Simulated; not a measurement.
# C3H6BBr at 3 levels of theory: results, times and hardware

C3H6BBr has 11 atoms, and is taken here as neutral and with spin multiplicity 1. A run at the CCSD(T)/def2-SVP level (118 basis functions) took 9.9 s, on 2 threads of an Intel Xeon 6975P-C (Granite Rapids). Every run below took under a minute.

Neighbour distances include: C–Br 2.01 Å, B–Br 2.39 Å, C–C 1.48 to 1.52 Å, B–C 1.55 Å. Single points, run with an electronic-structure code. Each one ran with 2 threads of an Intel Xeon 6975P-C (Granite Rapids).

| Method | Basis | Energy (hartree) | Correlation energy (hartree) | Wall time | Notes |
| --- | --- | --- | --- | --- | --- |
| MP2 | def2-TZVPP (256 functions) | −2715.06939 | −0.88423 | 5.1 s | 13 frozen orbitals |
| CCSD(T) | def2-SVP (118 functions) | −2714.51522 | −0.79936 | 9.9 s | 13 frozen orbitals |

No ratio is drawn from the two times, since the runs differ in settings.

Another geometry was used too. Neighbour distances include: C–Br 2.00 Å, B–Br 2.23 Å, C–C 1.48 to 1.51 Å, B–C 1.54 Å. Single point, computed with an electronic-structure code. Settings: def2-SVP (118 functions); no search from other starts. r²SCAN-D4 took 1.2 s on 2 threads of an Intel Xeon 6975P-C (Granite Rapids). Result: energy −2716.35903 hartree, HOMO–LUMO gap 5.56 eV.

The CCSD(T)/def2-SVP run was launched with `dft run input.yaml --threads 2 --pin off --max-ram 5220MiB --events-out events.jsonl --progress --plain --runs-dir runs`.

Times are wall-clock times, each measured once on a host shared with other jobs, which makes it rough. The times of the program are those of a development build of December 2026. Unless noted, its times include a search for a lower state from other starts. The results hold for the settings shown, and need not be converged.
